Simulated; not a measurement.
# Timings for In11Ga5As16: PBEsol and HSE06

The system is a periodic cell of composition In11Ga5As16. A run at the HSE06 level (64 atoms, 1×1×1 k mesh) needed 40 s, on one NVIDIA GB200 GPU and 8 threads of an Arm Neoverse V2. Every run below took under a minute.

Cell: 64 atoms, space group P1, edges of 11.902 Å, angles of 90°, 26.35 Å³ per atom. Single point with forces, populations and analysis of states, run with an electronic-structure code. Settings: plane waves to 420 eV with PAW; a 1×1×1 k mesh; no spin polarisation. HSE06 took 40 s on one NVIDIA GB200 GPU and 8 threads of an Arm Neoverse V2. Result: gap 0.67 eV, largest force 0.100 eV/Å.

Starting cell: 64 atoms, space group P1, edges of 11.910 Å, angles of 90°, 26.40 Å³ per atom. Relaxation of the atoms and part of the cell, run with an electronic-structure code. Further output: populations. Settings: plane waves to 420 eV with PAW; a 1×1×1 shifted k mesh; no spin polarisation; symmetry off. PBEsol took 5.5 s on one NVIDIA GB200 GPU and 8 threads of an Arm Neoverse V2. Result: relaxed volume 26.35 Å³/atom, gap 1.07 eV.

The HSE06 run was launched with `dft run in.yaml --threads 8 --pin off --max-ram 118750MiB --runs-dir r --events-out ev --progress --plain --backend cuda --devices 0, --max-vram 170GiB`.

Each time is the wall time of a single run on a shared host, where other jobs can slow it. Other jobs may have used the GPU too. The times of the program are those of a development build of December 2026. Gaps are read on the k mesh, which can miss the band edges. The results hold for the settings shown, and need not be converged.
